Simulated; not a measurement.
# How long does r²SCAN take for CaW3O9?

The system is a crystal of composition CaW3O9. A run at the r²SCAN level (13 atoms, 6×6×10 k mesh) took 5.0 min, on 1 thread of an Arm Neoverse V1. Every run below took under ten minutes.

Cell: 13 atoms, space group P6/mmm, edges of 7.424, 7.424 and 3.826 Å, angles of 90°, 90° and 120°, 14.05 Å³ per atom. Single points with forces, stress, bands on a path, DOS, populations and fields on a grid, run with an electronic-structure code. Settings: a 6×6×10 k mesh; no spin polarisation. Each run used 1 thread of an Arm Neoverse V1.

| Method | Basis | Gap (eV) | Pressure (GPa) | Largest force (eV/Å) | Wall time |
| --- | --- | --- | --- | --- | --- |
| PBE | PAW, 420 eV | none | 0.0 | 0.000 | 2.8 min |
| r²SCAN | PAW, 500 eV | none | −4.9 | 0.096 | 5.0 min |

No cost ratio is given, since the runs differ in settings.

The r²SCAN run was launched with `dft run input.yaml --threads 1 --pin off --max-ram 2560MiB --backend cpu --events-out ev --progress --plain --runs-dir out`.

Each time is the wall time of a single run on a host shared with other jobs, which makes it rough. The program was a development build of December 2026, and later builds may differ in speed. The results hold for the settings shown, and need not be converged.
